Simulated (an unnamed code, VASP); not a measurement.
# B4AsN3 at 4 levels of theory: results, times and hardware

The system is a crystal of composition B4AsN3. A run at the HSE06 level (8 atoms, 6×6×6 k mesh) needed 96 s in the unnamed code, on 4 threads of an Arm Neoverse V2.

Cell: 8 atoms, space group I-42m, edges of 4.814 Å, angles of 131.6°, 131.6° and 70.9°, 7.65 Å³ per atom. Single points with forces, stress and bands on a path, computed with the unnamed code. Settings: no spin polarisation. Each run used 4 threads of an Arm Neoverse V2.

| Method | Basis | k mesh | Gap (eV) | Pressure (GPa) | Largest force (eV/Å) | Wall time | Notes |
| --- | --- | --- | --- | --- | --- | --- | --- |
| PBE | PAW, 420 eV | 10×10×10 | 1.89 | 3.1 | 0.255 | 6.7 s |  |
| r²SCAN | PAW, 500 eV | 10×10×10 | 2.25 | 0.0 | 0.004 | 12 s | also fields on a grid |
| HSE06 | PAW, 420 eV | 6×6×6 | 2.93 | −3.5 | 0.182 | 96 s |  |
| PBE0 | PAW, 420 eV | 6×6×6 | 3.66 | −3.5 | 0.172 | 1.7 min |  |

No ratio to PBE is drawn for r²SCAN, HSE06 or PBE0, since the runs differ in settings.

Starting cell: 8 atoms, space group I-42m, edges of 4.829 Å, angles of 131.5°, 131.5° and 71°, 7.73 Å³ per atom. Relaxation of cell and atoms, run with VASP 6.6.1. Settings: plane waves to 600 eV with PAW (As, B, N); an 8×8×8 k mesh; no spin polarisation; r²SCAN with 1 MPI rank on an AMD EPYC (Zen 5). Result: relaxed volume 7.67 Å³/atom, gap 2.22 eV.

The HSE06 run was launched with `dft run input.yaml --threads 4 --pin off --max-ram 6451MiB --backend cpu --events-out ev --progress --plain --runs-dir out`.

Each time is the wall time of a single run on a host shared with other jobs, which makes it rough. The times of the unnamed code are those of a development build of December 2026. Gaps are read on the k mesh, which can miss the band edges. The results hold for the settings shown, and need not be converged.
